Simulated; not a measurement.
# C4H4BCl at 2 levels of theory: results, times and hardware

C4H4BCl (SMILES ClC1=CC=CB1) has 10 atoms, and is taken here as neutral and with spin multiplicity 1. A run at the r²SCAN-D4/def2-SVP level (108 basis functions) finished in 2.6 s, on 2 threads of an AMD EPYC 7R43 (Zen 3). Every run below took under ten seconds.

Neighbour distances include: C–Cl 1.72 Å, C–C 1.34 to 1.48 Å, B–C 1.56 to 1.59 Å, C–H 1.08 Å. Single points, computed with an electronic-structure code. Each run used 2 threads of an AMD EPYC 7R43 (Zen 3).

| Method | Basis | Energy (hartree) | HOMO–LUMO gap (eV) | Wall time | Notes |
| --- | --- | --- | --- | --- | --- |
| r²SCAN-D4 | def2-SVP (108 functions) | −639.39418 | 1.60 | 2.6 s | no search from other starts |
| HF | STO-3G (38 functions) | −630.82230 | – | 0.28 s |  |

No ratio is drawn from the two times, since the runs differ in settings.

The r²SCAN-D4/def2-SVP run was launched with `dft run input.yaml --threads 2 --pin off --max-ram 5220MiB --events-out events.jsonl --progress --plain --runs-dir runs`.

Each time is the wall time of a single run on a shared host, where other jobs can slow it. The program was a development build of December 2026, and later builds may differ in speed. Unless noted, its times include a search for a lower state from other starts. The results hold for the settings shown, and need not be converged.
